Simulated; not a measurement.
GaSi2HClF at 2 levels of theory: results, times and hardware

GaSi2HClF has 6 atoms, and is taken here as neutral and with spin multiplicity 1. A run at the r²SCAN-D4/def2-SVP level (105 basis functions) finished in 1.3 s, on 2 threads of an Intel Xeon 6975P-C (Granite Rapids). Every run below took under ten seconds.

Neighbour distances include: Ga–Cl 2.46 Å, Ga–Si 2.80 Å, Si–Cl 2.60 Å, Si–Si 2.32 Å. Single points, computed with an electronic-structure code. Each one ran with 2 threads of an Intel Xeon 6975P-C (Granite Rapids).

Method     Basis                     Energy (hartree)  HOMO–LUMO gap (eV)  Wall time  Notes
r²SCAN-D4  def2-SVP (105 functions)  −3063.72623       1.19                1.3 s      no search from other starts
HF         STO-3G (51 functions)     −3025.21128       –                   1.1 s

No ratio is drawn from the two times, since the runs differ in settings.

The r²SCAN-D4/def2-SVP run was launched with:
    dft run input.yaml --threads 2 --pin off --max-ram 4350MiB --events-out events.jsonl --progress --plain --runs-dir runs

Times are wall-clock times, each measured once on a shared host, where other jobs can slow it. The times of the program are those of a development build of December 2026. Unless noted, its times include a search for a lower state from other starts. The results hold for the settings shown, and need not be converged.
